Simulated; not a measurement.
# What r²SCAN and CCSD(T) cost for C3H8GeO

C3H8GeO (SMILES C=[C]([GeH3])OC) has 13 atoms, and is taken here as neutral and with spin multiplicity 1. A run at the CCSD(T)/def2-SVP level (128 basis functions) finished in 14 s, on 2 threads of an Intel Xeon 6975P-C (Granite Rapids).

Neighbour distances include: Ge–C 1.96 Å, C–O 1.36 to 1.41 Å, C–C 1.34 Å, Ge–H 1.54 Å. Single points, run with an electronic-structure code. Each one ran with 2 threads of an Intel Xeon 6975P-C (Granite Rapids).

| Method | Basis | Energy (hartree) | Correlation energy (hartree) | Wall time | Notes |
| --- | --- | --- | --- | --- | --- |
| MP2 | def2-TZVPP (284 functions) | −2269.51856 | −1.00074 | 8.1 s | 13 frozen orbitals |
| CCSD(T) | def2-SVP (128 functions) | −2268.93721 | −0.90506 | 14 s | 13 frozen orbitals |

No cost ratio is given, since the runs differ in settings.

Another geometry was used too. Neighbour distances include: Ge–C 1.95 Å, C–O 1.36 to 1.41 Å, C–C 1.33 Å, Ge–H 1.49 Å. Single point, computed with an electronic-structure code. Settings: def2-SVP (128 functions); no search from other starts. r²SCAN-D4 took 1.5 s on 2 threads of an Intel Xeon 6975P-C (Granite Rapids). Result: energy −2270.78335 hartree, HOMO–LUMO gap 5.59 eV.

The CCSD(T)/def2-SVP run was launched with `dft run input.yaml --threads 2 --pin off --max-ram 5220MiB --events-out events.jsonl --progress --plain --runs-dir runs`.

Each time is the wall time of a single run on a shared host, where other jobs can slow it. The program was a development build of December 2026, and later builds may differ in speed. Unless noted, its times include a search for a lower state from other starts. Results belong to these settings; their convergence is not shown here.
